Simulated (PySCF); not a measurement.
# The cost of calculations on C6H6S2

C6H6S2 (SMILES CC(=S)c1cccs1) has 14 atoms, and is taken here as neutral and with spin multiplicity 1. An NMR calculation at the PBE0/pcSseg-1 level (180 basis functions) needed 32 s in PySCF, on 1 thread of an Arm Neoverse V1. Every run below took under a minute.

Neighbour distances: C–S 1.64 to 1.75 Å, C–C 1.36 to 1.49 Å, C–H 1.07 to 1.09 Å. NMR calculations with field gradients, computed with PySCF 2.14.0 (with in-house routines). Settings: density fitting.
- OLYP (cc-pVDZ, 150 functions; also a triplet excitation): 31 s on 1 thread of an Arm Neoverse V2; mean C shielding 65.6 ppm, mean H shielding 26.49 ppm, HOMO–LUMO gap 1.71 eV
- PBE0 (pcSseg-1, 180 functions; also a triplet excitation and fields on a grid): 32 s on 1 thread of an Arm Neoverse V1; mean C shielding 44.7 ppm, mean H shielding 26.22 ppm, HOMO–LUMO gap 3.65 eV
- ωB97X-D (STO-3G, 54 functions): 5.3 s on 1 thread of an Arm Neoverse V2; mean C shielding 123.9 ppm, mean H shielding 28.30 ppm, HOMO–LUMO gap 7.12 eV

No ratio to OLYP/cc-pVDZ is drawn for PBE0/pcSseg-1 or ωB97X-D/STO-3G, since the runs differ in hardware or settings.

Times are wall-clock times, each measured once on a host shared with other jobs, which makes it rough. The results hold for the settings shown, and need not be converged.
